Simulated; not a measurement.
Si3H3Cl at 4 levels of theory: results, times and hardware

Si3H3Cl (SMILES [SiH2+][Si]=[SiH]Cl) has 7 atoms, and is taken here with a charge of +1 and with spin multiplicity 2. A run at the CCSD(T)/def2-SVP level (87 basis functions) finished in 9.3 s, on 2 threads of an AMD EPYC 7R43 (Zen 3). Every run below took under a minute.

Neighbour distances: Si–Cl 2.02 Å, Si–Si 2.28 to 2.29 Å, Si–H 1.49 Å. Single points, computed with an electronic-structure code. Settings: unrestricted. Each run used 2 threads of an AMD EPYC 7R43 (Zen 3).

Method   Basis                       Energy (hartree)  Correlation energy (hartree)  Wall time  Notes
PBE0     def2-TZVPD (202 functions)  −1329.69002       –                             12 s       also forces
MP2      def2-TZVPP (210 functions)  −1328.27555       −0.48501                      12 s       20 frozen orbitals
CCSD(T)  def2-SVP (87 functions)     −1327.76920       −0.45135                      9.3 s      20 frozen orbitals

No ratio to PBE0/def2-TZVPD is drawn for MP2/def2-TZVPP or CCSD(T)/def2-SVP, since the runs differ in settings. ⟨S²⟩ of the unrestricted determinant reaches 0.93, against 0.75 for a pure spin state.

Another geometry was used too. Neighbour distances: Si–Cl 2.01 Å, Si–Si 2.29 Å, Si–H 1.47 to 1.48 Å. Single point, computed with an electronic-structure code. Settings: def2-SVP (87 functions); unrestricted; no search from other starts. r²SCAN-D4 took 4.2 s on 2 threads of an AMD EPYC 7R43 (Zen 3). Result: energy −1329.60537 hartree.

The CCSD(T)/def2-SVP run was launched with:
    dft run input.yaml --threads 2 --pin off --max-ram 4350MiB --events-out events.jsonl --progress --plain --runs-dir runs

Times are wall-clock times, each measured once on a host shared with other jobs, which makes it rough. The program was a development build of December 2026, and later builds may differ in speed. Unless noted, its times include a search for a lower state from other starts. The results hold for the settings shown, and need not be converged.
